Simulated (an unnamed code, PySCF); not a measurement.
# What r²SCAN and CCSD(T) cost for C6H4BrCl

C6H4BrCl (SMILES Clc1cccc(Br)c1) has 12 atoms, and is taken here as neutral and with spin multiplicity 1. A run at the CCSD(T)/def2-SVP level (154 basis functions) took 45 s in the unnamed code, on 4 threads of an Arm Neoverse V2.

Neighbour distances: C–Br 1.90 Å, C–Cl 1.74 Å, C–C 1.40 Å, C–H 1.09 Å. Single points, run with the unnamed code. Hardware for each run: 4 threads of an Arm Neoverse V2.

| Method | Basis | Energy (hartree) | Correlation energy (hartree) | Wall time | Notes |
| --- | --- | --- | --- | --- | --- |
| MP2 | def2-TZVPP (332 functions) | −3262.94720 | −1.40655 | 12 s | 20 frozen orbitals |
| CCSD(T) | def2-SVP (154 functions) | −3262.04237 | −1.22695 | 45 s | 20 frozen orbitals |

No cost ratio is given, since the runs differ in settings.

Another geometry was used too. Neighbour distances: C–Br 1.90 Å, C–Cl 1.73 Å, C–C 1.38 to 1.39 Å, C–H 1.08 Å. Single point, run with PySCF 2.14.0 (with in-house routines). Settings: def2-SVP (154 functions); density fitting; continuum solvent, water. PBE0 result: energy −3264.06259 hartree, HOMO–LUMO gap 6.51 eV, dipole 2.06 D.

Neighbour distances: C–Br 1.90 Å, C–Cl 1.73 Å, C–C 1.38 to 1.39 Å, C–H 1.08 Å. Single point, run with the unnamed code. Settings: def2-SVP (154 functions); no search from other starts. r²SCAN-D4 took 2.4 s on 4 threads of an Arm Neoverse V2. Result: energy −3264.60998 hartree.

The CCSD(T)/def2-SVP run was launched with `dft run input.yaml --threads 4 --pin off --max-ram 7830MiB --events-out events.jsonl --progress --plain --runs-dir runs`.

Each time is the wall time of a single run on a shared host, where other jobs can slow it. The times of the unnamed code are those of a development build of December 2026. Unless noted, its times include a search for a lower state from other starts. Results belong to these settings; their convergence is not shown here.
